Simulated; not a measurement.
# MoH2 at 9 levels of theory: results, times and hardware

MoH2 has 3 atoms, and is taken here with a charge of +1 and with spin multiplicity 2. A run at the RPA@PBE/def2-SVP level (41 basis functions) finished in 9.0 s, on 1 thread of an AMD EPYC 7R13 (Zen 3). Every run below took under five minutes.

Neighbour distances: Mo–H 1.69 Å. Single points, computed with an electronic-structure code. Settings: def2-SVP (41 functions); unrestricted; core potential. Each one ran with 1 thread of an AMD EPYC 7R13 (Zen 3).

| Method | Energy (hartree) | Correlation energy (hartree) | Wall time | Notes |
| --- | --- | --- | --- | --- |
| LDA | −68.74884 | – | 7.0 s |  |
| PBE | −68.95166 | – | 9.0 s |  |
| r²SCAN | −68.96892 | – | 27 s | also forces |
| HF | −68.31110 | – | 2.1 s |  |
| B3LYP | −68.96806 | – | 8.5 s |  |
| PBE0 | −68.92442 | – | 9.0 s | also forces |
| ωB97M-V | −68.83185 | – | 77 s | also forces |
| B2PLYP | −68.74520 | – | 12 s | 4 frozen orbitals |
| RPA@PBE | −68.52233 | −0.23435 | 9.0 s | 4 frozen orbitals |

No ratio to PBE is drawn for the higher levels, because of different settings or searches for a lower state. ⟨S²⟩ of the unrestricted determinant reaches 1.79, against 0.75 for a pure spin state.

The RPA@PBE run was launched with `dft run in.yaml --threads 1 --pin off --events-out ev --progress --plain --max-ram 4096MiB --backend cpu`.

Times are wall-clock times, each measured once on a shared host, where other jobs can slow it. The program was a development build of December 2026, and later builds may differ in speed. Unless noted, its times include a search for a lower state from other starts. Results belong to these settings; their convergence is not shown here.
